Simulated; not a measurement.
# The cost of calculations on BeBNH2IF

BeBNH2IF has 7 atoms, and is taken here as neutral and with spin multiplicity 1. A run at the r²SCAN-D4/def2-SVP level (87 basis functions) finished in 6.3 s, on 1 thread of an AMD EPYC (Zen 3).

Neighbour distances include: B–I 2.23 Å, Be–I 2.57 Å, Be–F 1.40 Å, B–N 1.37 Å. Single points, computed with an electronic-structure code. Each one ran with 1 thread of an AMD EPYC (Zen 3).
- r²SCAN-D4 (def2-SVP, 87 functions; no search from other starts; core potential): 6.3 s; energy −493.09040 hartree
- HF (STO-3G, 49 functions): 4.2 s; energy −7042.57920 hartree

No ratio is drawn from the two times, since the runs differ in settings.

The r²SCAN-D4/def2-SVP run was launched with `dft run input.yaml --threads 1 --pin off --max-ram 2610MiB --events-out events.jsonl --progress --plain --runs-dir runs`.

Each time is the wall time of a single run on a host shared with other jobs, which makes it rough. The program was a development build of December 2026, and later builds may differ in speed. Unless noted, its times include a search for a lower state from other starts. The results hold for the settings shown, and need not be converged.
